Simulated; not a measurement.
How long does CCSD(T) take for CH3NSi2?

CH3NSi2 (SMILES C1=[Si]2N[SiH]12) has 7 atoms, and is taken here as neutral and with spin multiplicity 1. A run at the CCSD(T)/def2-TZVP level (154 basis functions) took 29 s, on 1 thread of an Intel Xeon at 2.7 GHz. Every run below took under a minute.

Neighbour distances include: Si–Si 2.45 Å, Si–N 1.71 to 1.86 Å, Si–C 1.74 to 1.85 Å, Si–H 1.50 Å. Single points, run with an electronic-structure code. Hardware for each run: 1 thread of an Intel Xeon at 2.7 GHz.

Method   Basis                       Energy (hartree)  Correlation energy (hartree)  HOMO–LUMO gap (eV)  Dipole (D)  Wall time  Notes
PBE0     def2-TZVPD (187 functions)  −673.30273        –                             4.32                2.48        8.4 s      also forces
CCSD(T)  def2-TZVP (154 functions)   −672.55929        −0.63107                      –                   –           29 s       12 frozen orbitals

No ratio is drawn from the two times, since the runs differ in settings.

Another geometry was used too. Neighbour distances include: Si–Si 2.64 Å, Si–N 1.71 to 1.83 Å, Si–C 1.78 to 1.89 Å, Si–H 1.46 Å. Single point, run with an electronic-structure code. Settings: def2-SVP (79 functions); no search from other starts. r²SCAN-D4 took 3.6 s on 1 thread of an Intel Xeon at 2.7 GHz. Result: energy −673.22266 hartree, HOMO–LUMO gap 1.89 eV.

The CCSD(T)/def2-TZVP run was launched with:
    dft run input.yaml --threads 1 --pin off --max-ram 2610MiB --events-out events.jsonl --progress --plain --runs-dir runs

Times are wall-clock times, each measured once on a host shared with other jobs, which makes it rough. The times of the program are those of a development build of December 2026. Unless noted, its times include a search for a lower state from other starts. The results hold for the settings shown, and need not be converged.
